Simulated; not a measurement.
How long does CCSD(T) take for ZrH3OCl3?

ZrH3OCl3 has 8 atoms, and is taken here as neutral and with spin multiplicity 1. A run at the CCSD(T)/def2-TZVPP level (255 basis functions) took 3.3 min, on 8 threads of an Arm Neoverse V1. Every run below took under five minutes.

Neighbour distances: Zr–Cl 2.33 to 2.38 Å, Zr–O 2.33 Å, Zr–H 1.84 Å, O–H 0.96 Å. The geometry need not be a minimum. Single points, computed with an electronic-structure code. Settings: core potential. Hardware for each run: 8 threads of an Arm Neoverse V1.

Method     Basis                       Energy (hartree)  Correlation energy (hartree)  HOMO–LUMO gap (eV)  Wall time  Notes
BLYP-D4    def2-TZVPP (255 functions)  −1504.98044       –                             –                   2.0 s
PBE-D4     def2-TZVPP (255 functions)  −1504.39031       –                             –                   2.0 s
B97M-V     def2-TZVPP (255 functions)  −1504.65872       –                             –                   8.5 s
r²SCAN-D4  def2-TZVPP (255 functions)  −1504.92089       –                             –                   4.7 s
B3LYP-D4   def2-TZVPP (255 functions)  −1505.09643       –                             –                   2.9 s
PBE0-D4    def2-TZVPP (255 functions)  −1504.47564       –                             6.24                3.1 s
ωB97M-V    def2-TZVPP (255 functions)  −1504.83789       –                             –                   8.5 s
PBE-QIDH   def2-TZVPP (255 functions)  −1504.15556       –                             –                   5.5 s      16 frozen orbitals
MP2        def2-QZVPP (438 functions)  −1503.33748       −1.30992                      –                   12 s       16 frozen orbitals
RPA@PBE    def2-TZVPP (255 functions)  −1503.76912       −1.86764                      –                   5.0 s      16 frozen orbitals
CCSD(T)    def2-TZVPP (255 functions)  −1503.26305       −1.28156                      –                   3.3 min    16 frozen orbitals

With matching settings and hardware, PBE-QIDH/def2-TZVPP took about 2.8 times as long as PBE-D4/def2-TZVPP, RPA@PBE/def2-TZVPP about 2.5 times and CCSD(T)/def2-TZVPP about 99 times. No ratio to PBE-D4/def2-TZVPP is drawn for MP2/def2-QZVPP, since the runs differ in settings.

The CCSD(T)/def2-TZVPP run was launched with:
    dft run in.yaml --threads 8 --pin off --events-out ev --progress --plain --max-ram 19148MiB

Each time is the wall time of a single run on a shared host, where other jobs can slow it. The times of the program are those of a development build of December 2026. Unless noted, its times include a search for a lower state from other starts. Results belong to these settings; their convergence is not shown here.
